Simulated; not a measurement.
# ReO3: results and run times by method

ReO3 has 4 atoms, and is taken here with a charge of +1 and with spin multiplicity 3, which need not be its ground state. A run at the CCSD(T)/def2-TZVPP level (149 basis functions) needed 91 s, on 4 threads of an AMD EPYC 9B14, building on an earlier run. Every run below took under five minutes.

Neighbour distances: Re–O 1.67 to 1.90 Å, O–O 1.38 Å. Single points, run with an electronic-structure code. Settings: unrestricted; no search from other starts; core potential; started from an earlier run. Each one ran with 4 threads of an AMD EPYC 9B14.

| Method | Basis | Energy (hartree) | Correlation energy (hartree) | Wall time | Notes |
| --- | --- | --- | --- | --- | --- |
| LDA | def2-TZVP (133 functions) | −301.95186 | – | 0.75 s |  |
| PBE-D4 | def2-TZVP (133 functions) | −303.49232 | – | 1.2 s |  |
| B97M-V | def2-TZVP (133 functions) | −303.56658 | – | 3.7 s |  |
| r²SCAN-D4 | def2-TZVP (133 functions) | −303.58874 | – | 2.5 s |  |
| HF | def2-TZVP (133 functions) | −301.77321 | – | 1.7 s |  |
| PBE0-D4 | def2-TZVP (133 functions) | −303.38232 | – | 1.6 s |  |
| ωB97M-V | def2-TZVP (133 functions) | −303.46350 | – | 11 s |  |
| PBE-QIDH | def2-TZVP (133 functions) | −303.19039 | – | 2.9 s | 3 frozen orbitals |
| MP2 | def2-TZVP (133 functions) | −302.83421 | −1.06100 | 1.6 s | 3 frozen orbitals |
| RPA@PBE | def2-TZVP (133 functions) | −303.26715 | −1.62330 | 2.1 s | 3 frozen orbitals |
| CCSD(T) | def2-TZVPP (149 functions) | −302.97679 | −1.19598 | 91 s | 3 frozen orbitals |

No ratio to PBE-D4/def2-TZVP is drawn for the higher levels, because of different settings or a start from an earlier run. ⟨S²⟩ of the unrestricted determinant reaches 3.11, against 2.00 for a pure spin state. The T1 diagnostic reaches 0.058, so coupled cluster is less dependable here than usual.

The CCSD(T)/def2-TZVPP run was launched with `dft run in.yaml --threads 4 --pin off --events-out ev --progress --plain --max-ram 3916MiB`.

Each time is the wall time of a single run on a shared host, where other jobs can slow it. The program was a development build of December 2026, and later builds may differ in speed. Results belong to these settings; their convergence is not shown here.
